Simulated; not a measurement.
# C2HGeSi: results and run times by method

C2HGeSi (SMILES [C]1[C][Ge][SiH]1) has 5 atoms, and is taken here as neutral and with spin multiplicity 2. A run at the r²SCAN-D4/def2-SVP level (83 basis functions) finished in 2.6 s, on 1 thread of an Intel Xeon 6975P-C (Granite Rapids). Every run below took under ten seconds.

Neighbour distances include: Ge–Si 2.43 Å, Ge–C 1.94 Å, Si–C 1.90 Å, C–C 1.28 Å. Single points, run with an electronic-structure code. Settings: unrestricted. Hardware for each run: 1 thread of an Intel Xeon 6975P-C (Granite Rapids).

| Method | Basis | Energy (hartree) | Wall time | Notes |
| --- | --- | --- | --- | --- |
| r²SCAN-D4 | def2-SVP (83 functions) | −2442.64827 | 2.6 s | no search from other starts |
| HF | STO-3G (38 functions) | −2412.52988 | 0.72 s |  |

No ratio is drawn from the two times, since the runs differ in settings. ⟨S²⟩ of the unrestricted determinant reaches 1.79, against 0.75 for a pure spin state.

The r²SCAN-D4/def2-SVP run was launched with `dft run input.yaml --threads 1 --pin off --max-ram 2610MiB --events-out events.jsonl --progress --plain --runs-dir runs`.

Each time is the wall time of a single run on a shared host, where other jobs can slow it. The times of the program are those of a development build of December 2026. Unless noted, its times include a search for a lower state from other starts. The results hold for the settings shown, and need not be converged.
